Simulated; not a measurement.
# BBrF2 at 2 levels of theory: results, times and hardware

BBrF2 has 4 atoms, and is taken here with a charge of −1 and with spin multiplicity 2. A run at the PBE0/def2-TZVPD level (174 basis functions) took 6.9 s, on 2 threads of an Arm Neoverse V1.

Neighbour distances: B–Br 1.90 Å, B–F 1.31 Å. Single point, computed with an electronic-structure code. Settings: def2-TZVPD (174 functions); unrestricted; no search from other starts. PBE0 took 6.9 s on 2 threads of an Arm Neoverse V1. Result: energy −2798.40663 hartree.

Neighbour distances: B–Br 1.90 Å, B–F 1.31 Å. Single point, computed with an electronic-structure code. Settings: def2-TZVP (141 functions); unrestricted; no search from other starts. B97M-V took 9.9 s on 1 thread of an Arm Neoverse V1. Result: energy −2798.35585 hartree.

The PBE0/def2-TZVPD run was launched with `dft run input.yaml --threads 2 --pin off --max-ram 5220MiB --events-out events.jsonl --progress --plain --runs-dir runs`.

Times are wall-clock times, each measured once on a host shared with other jobs, which makes it rough. The times of the program are those of a development build of December 2026. Results belong to these settings; their convergence is not shown here.
